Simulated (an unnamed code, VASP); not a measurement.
Cu3Ge: results and run times by method

The system is a crystal of composition Cu3Ge. A run at the PBE0 level (4 atoms, 6×6×2 k mesh) finished in 16 min in VASP, with 4 MPI ranks on an Intel Xeon Platinum 8488C (Sapphire Rapids).

Cell: 4 atoms, space group P-6m2, edges of 2.728, 2.728 and 8.269 Å, angles of 90°, 90° and 120°, 13.33 Å³ per atom. Single points with forces and stress, run with VASP 6.6.1. Settings: plane waves to 520 eV with PAW (Cu, Ge_d); no spin polarisation.

Method  k mesh   Gap (eV)  Pressure (GPa)  Largest force (eV/Å)  Wall time  Hardware
PBEsol  7×7×2    none      −4.8            0.035                 17 s       1 MPI rank, Intel Xeon 6975P-C (Granite Rapids)
r²SCAN  10×10×3  none      −3.5            0.095                 5.5 min    1 MPI rank, Intel Xeon Platinum 8259CL (Cascade Lake)
PBE0    6×6×2    none      0.0             0.062                 16 min     4 MPI ranks, Intel Xeon Platinum 8488C (Sapphire Rapids)

No ratio to PBEsol is drawn for r²SCAN or PBE0, since the runs differ in hardware and settings. The times of r²SCAN and PBE0 include a first step with PBE, which took 62 s and 6.6 s.

The starting cell is the same as above. Relaxations of cell and atoms, computed with the unnamed code. Settings: an 18×18×6 k mesh; no spin polarisation.

Method  Basis                         Relaxed volume (Å³/atom)  Gap (eV)  Notes
PBE     PAW (an earlier set), 420 eV  13.46                     none
r²SCAN  PAW (an earlier set), 500 eV  12.92                     none      also fields on a grid

Each step of the PBE0 run was launched with:
    mpirun -np 4 vasp_std > vasp.out

Each time is the wall time of a single run on a shared host, where other jobs can slow it. The unnamed code was a development build of December 2026. Results belong to these settings; their convergence is not shown here.
